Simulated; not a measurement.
# The cost of calculations on C3H5BN2O3

C3H5BN2O3 (SMILES Cc1nc(B(O)O)no1) has 14 atoms, and is taken here as neutral and with spin multiplicity 1. A run at the CCSD(T)/def2-SVP level (151 basis functions) needed 61 s, on 4 threads of an Arm Neoverse V1.

Neighbour distances include: N–O 1.38 Å, C–O 1.35 Å, C–N 1.30 to 1.38 Å, B–O 1.35 to 1.36 Å. Single points, computed with an electronic-structure code. Each run used 4 threads of an Arm Neoverse V1.
- MP2 (def2-TZVPP, 349 functions; 9 frozen orbitals): 13 s; energy −476.63897 hartree, correlation energy −1.67223 hartree
- CCSD(T) (def2-SVP, 151 functions; 9 frozen orbitals): 61 s; energy −475.83547 hartree, correlation energy −1.43171 hartree

No cost ratio is given, since the runs differ in settings.

Another geometry was used too. Neighbour distances include: N–O 1.36 Å, C–O 1.34 Å, C–N 1.30 to 1.37 Å, B–O 1.34 to 1.35 Å. Single point, run with an electronic-structure code. Settings: def2-SVP (151 functions); no search from other starts. r²SCAN-D4 took 2.3 s on 4 threads of an Arm Neoverse V1. Result: energy −476.83671 hartree.

The CCSD(T)/def2-SVP run was launched with `dft run input.yaml --threads 4 --pin off --max-ram 7830MiB --events-out events.jsonl --progress --plain --runs-dir runs`.

Each time is the wall time of a single run on a host shared with other jobs, which makes it rough. The times of the program are those of a development build of December 2026. Unless noted, its times include a search for a lower state from other starts. The results hold for the settings shown, and need not be converged.
